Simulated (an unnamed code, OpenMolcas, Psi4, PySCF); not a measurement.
# What PBE and CCSDT(Q) cost for C2H5Cl

C2H5Cl has 8 atoms, and is taken here as neutral and with spin multiplicity 1. A run at the CCSDT(Q)/cc-pV(T+d)Z level (169 basis functions) finished in 4.3 min in the unnamed code, on one NVIDIA H100 GPU and 2 threads of an AMD EPYC 7R13 (Zen 3).

Neighbour distances: C–Cl 1.79 Å, C–C 1.51 Å, C–H 1.09 Å. Single points, run with the unnamed code.

| Method | Basis | Energy (hartree) | Correlation energy (hartree) | HOMO–LUMO gap (eV) | Dipole (D) | Wall time | Hardware | Notes |
| --- | --- | --- | --- | --- | --- | --- | --- | --- |
| PBE | cc-pV(T+d)Z (169 functions) | −539.17026 | – | 6.66 | – | 3.9 s | 1 × NVIDIA H100 + 2 threads, AMD EPYC 7R13 (Zen 3) |  |
| revPBE | cc-pV(T+d)Z (169 functions) | −539.36571 | – | – | – | 2.5 s | 1 × NVIDIA H100 + 2 threads, AMD EPYC 7R13 (Zen 3) |  |
| B97M-V | cc-pV(T+d)Z (169 functions) | −539.35647 | – | – | – | 4.0 s | 1 × NVIDIA H100 + 2 threads, AMD EPYC 7R13 (Zen 3) |  |
| r²SCAN | cc-pV(T+d)Z (169 functions) | −539.39189 | – | – | 2.11 | 5.5 s | 1 × NVIDIA H100 + 2 threads, AMD EPYC 7R13 (Zen 3) | also forces |
| HF | cc-pV(T+d)Z (169 functions) | −538.19985 | – | – | – | 2.7 s | 1 thread, AMD EPYC 7R13 (Zen 3) | unrestricted |
| B3LYP | cc-pV(T+d)Z (169 functions) | −539.49697 | – | – | – | 6.5 s | 1 × NVIDIA H100 + 2 threads, AMD EPYC 7R13 (Zen 3) |  |
| CAM-B3LYP | cc-pV(T+d)Z (169 functions) | −539.44105 | – | – | – | 6.0 s | 1 × NVIDIA H100 + 2 threads, AMD EPYC 7R13 (Zen 3) |  |
| HSE06 | cc-pV(T+d)Z (169 functions) | −539.21133 | – | – | – | 6.0 s | 1 × NVIDIA H100 + 2 threads, AMD EPYC 7R13 (Zen 3) |  |
| B2PLYP | cc-pV(T+d)Z (169 functions) | −539.26716 | – | – | – | 3.0 s | 1 × NVIDIA H100 + 2 threads, AMD EPYC 7R13 (Zen 3) | 7 frozen orbitals |
| RPA@PBE | cc-pV(T+d)Z (169 functions) | −539.09727 | −0.92527 | – | – | 2.7 s | 1 × NVIDIA H100 + 2 threads, AMD EPYC 7R13 (Zen 3) | 7 frozen orbitals |
| SC-NEVPT2(8,8) | cc-pV(D+d)Z (76 functions) | −538.58342 | – | – | – | 8.0 s | 1 × NVIDIA H100 + 2 threads, AMD EPYC 7R13 (Zen 3) | frozen core |
| CCSD(T) | cc-pV(T+d)Z (169 functions) | −538.81136 | −0.61149 | – | – | 1.5 s | 1 × NVIDIA H100 + 2 threads, AMD EPYC 7R13 (Zen 3) | 7 frozen orbitals |
| CCSD(T) | cc-pV(Q+d)Z (324 functions) | −538.85920 | −0.65049 | – | – | 7.5 s | 1 × NVIDIA H100 + 2 threads, AMD EPYC 7R13 (Zen 3) | 7 frozen orbitals |
| BCCD(T) | cc-pV(T+d)Z (169 functions) | −538.81146 | −0.61159 | – | – | 2.9 s | 1 × NVIDIA H100 + 2 threads, AMD EPYC 7R13 (Zen 3) | 7 frozen orbitals |
| CCSDT(Q) | cc-pV(T+d)Z (169 functions) | −538.81311 | −0.61325 | – | – | 4.3 min | 1 × NVIDIA H100 + 2 threads, AMD EPYC 7R13 (Zen 3) | 7 frozen orbitals |
| CCSDTQ | STO-3G (24 functions) | −532.45770 | −0.15230 | – | – | 23 s | 1 thread, AMD EPYC 7R13 (Zen 3) | 7 frozen orbitals |

No ratio to PBE/cc-pV(T+d)Z is drawn for the higher levels, because of different hardware or settings or a GPU on a shared host. CCSDT(Q)/cc-pV(T+d)Z lies 1.75 millihartree below CCSD(T)/cc-pV(T+d)Z.

Neighbour distances: C–Cl 1.79 Å, C–C 1.51 Å, C–H 1.09 Å. Single points, computed with Psi4 1.11. Settings: 6-311+G** (104 functions).

| Method | Energy (hartree) | Correlation energy (hartree) | HOMO–LUMO gap (eV) | Dipole (D) | Hardware | Notes |
| --- | --- | --- | --- | --- | --- | --- |
| PBE | −539.15393 | – | 6.49 | 2.12 | 1 thread, Intel Xeon 6975P-C (Granite Rapids) |  |
| r²SCAN | −539.37346 | – | 7.27 | 2.22 | 1 thread, Intel Xeon 6975P-C (Granite Rapids) |  |
| HF | −538.17997 | – | 13.61 | 2.39 | 1 thread, AMD EPYC 7R43 (Zen 3) |  |
| ωB97M-V | −539.38165 | – | 11.77 | 2.19 | 1 thread, Intel Xeon 6975P-C (Granite Rapids) |  |
| DSD-PBEP86 | −538.93767 | – | – | – | 1 thread, Intel Xeon 6975P-C (Granite Rapids) | 7 frozen orbitals; density fitting for correlation |
| MP2 | −538.62839 | −0.44842 | – | – | 1 thread, AMD EPYC 7R43 (Zen 3) | 7 frozen orbitals |
| MP3 | −538.66452 | −0.48456 | – | – | 1 thread, Intel Xeon 6975P-C (Granite Rapids) | 7 frozen orbitals |
| CCSD(T) | −538.68405 | −0.50408 | – | – | 1 thread, Intel Xeon 6975P-C (Granite Rapids) | 7 frozen orbitals |

MP2 gives 89 % of the correlation energy of CCSD(T).

Another geometry was used too. Neighbour distances: C–Cl 1.79 Å, C–C 1.51 Å, C–H 1.10 Å. Single points, computed with PySCF 2.14.0 (with in-house routines). Settings: def2-TZVP (129 functions); density fitting. Each one ran with 1 thread of an Arm Neoverse N1.

| Method | Energy (hartree) | HOMO–LUMO gap (eV) | Dipole (D) |
| --- | --- | --- | --- |
| PBE-D3(BJ) | −539.16883 | 6.69 | 1.98 |
| r²SCAN-D3(BJ) | −539.38556 | 7.37 | 2.10 |
| HF | −538.19061 | 15.38 | 2.26 |
| PBE0-D3(BJ) | −539.22090 | 9.17 | 2.07 |

Neighbour distances: C–Cl 1.79 Å, C–C 1.51 Å, C–H 1.09 Å. Single points, run with OpenMolcas 26.06. Settings: 6-311+G** (104 functions). Hardware for each run: 1 thread of an Intel Xeon 6975P-C (Granite Rapids).

| Method | Energy (hartree) | Correlation energy (hartree) | HOMO–LUMO gap (eV) | Dipole (D) | Notes |
| --- | --- | --- | --- | --- | --- |
| PBE | −539.15393 | – | 6.49 | 2.12 | also forces |
| r²SCAN | −539.37352 | – | 7.27 | 2.22 | also forces |
| HF | −538.17997 | – | 13.61 | 2.39 | also forces |
| B3LYP | −539.47996 | – | 8.10 | 2.18 | also forces |
| B2PLYP | −539.21771 | – | – | – | 7 frozen orbitals |
| MP2 | −538.62839 | −0.44842 | – | – | 7 frozen orbitals |
| CCSD(T) | −538.68405 | −0.50408 | – | – | 7 frozen orbitals; Cholesky decomposition |

The CCSDT(Q)/cc-pV(T+d)Z run was launched with `dft run in.yaml --threads 2 --pin off --events-out ev --progress --plain --max-ram 34560MiB --backend cuda --devices 0, --max-vram 37GiB`.

Times are wall-clock times, each measured once on a shared host, where other jobs can slow it. Other jobs may have used the GPU too. The times of the unnamed code are those of a development build of December 2026. Unless noted, its times include a search for a lower state from other starts. Results belong to these settings; their convergence is not shown here.
